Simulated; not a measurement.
# Timings for WS2: PBE, PBE0 and more

WS2 has 3 atoms, and is taken here with a charge of +1 and with spin multiplicity 2. A run at the PBE0-D4/def2-TZVP level (114 basis functions) took 5.5 s, on 4 threads of an Arm Neoverse V2, building on an earlier run. Every run below took under a minute.

Neighbour distances: W–S 2.23 Å, S–S 2.06 Å. Single points, computed with an electronic-structure code. Settings: def2-TZVP (114 functions); unrestricted; no search from other starts; core potential; started from an earlier run. Each run used 4 threads of an Arm Neoverse V2.

| Method | Energy (hartree) | Wall time | Notes |
| --- | --- | --- | --- |
| PBE-D4 | −862.88072 | 1.9 s | also forces |
| B97M-V | −862.95413 | 7.5 s |  |
| r²SCAN-D4 | −863.15343 | 10 s |  |
| PBE0-D4 | −862.88037 | 5.5 s |  |
| ωB97M-V | −863.02188 | 25 s |  |

No ratio to PBE-D4 is drawn for the higher levels, since the runs differ in settings. ⟨S²⟩ of the unrestricted determinant reaches 1.78, against 0.75 for a pure spin state.

The PBE0-D4 run was launched with `dft run in.yaml --threads 4 --pin off --events-out ev --progress --plain --max-ram 3916MiB`.

Each time is the wall time of a single run on a host shared with other jobs, which makes it rough. The times of the program are those of a development build of December 2026. The results hold for the settings shown, and need not be converged.
